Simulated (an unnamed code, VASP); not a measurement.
# LuTlO3: results and run times by method

The system is a crystal of composition LuTlO3. A relaxation of cell and atoms at the r²SCAN+rVV10 level (5 atoms, 6×6×6 k mesh) took 31 min in VASP, with 1 MPI rank on an AMD EPYC (Zen 3).

Starting cell: 5 atoms, space group Pm-3m, edges of 4.206 Å, angles of 90°, 14.88 Å³ per atom. Relaxation of cell and atoms, run with VASP 6.6.1. Settings: plane waves to 660 eV with PAW (Lu, O, Tl_d); a 6×6×6 k mesh; no spin polarisation. r²SCAN+rVV10 took 31 min with 1 MPI rank on an AMD EPYC (Zen 3). Result: relaxed volume 14.86 Å³/atom, no gap.

The time of r²SCAN+rVV10 includes a first relaxation with PBE, which took 8.5 min.

Starting cell: 5 atoms, space group Pm-3m, edges of 4.258 Å, angles of 90°, 15.44 Å³ per atom. Relaxation of cell and atoms, run with the unnamed code. Further output: fields on a grid. Settings: plane waves to 420 eV with PAW; a 10×10×10 k mesh; no spin polarisation. PBE result: relaxed volume 15.42 Å³/atom, no gap.

Each step of the r²SCAN+rVV10 run was launched with `mpirun -np 1 vasp_std > vasp.out`.

Each time is the wall time of a single run on a shared host, where other jobs can slow it. Results belong to these settings; their convergence is not shown here.
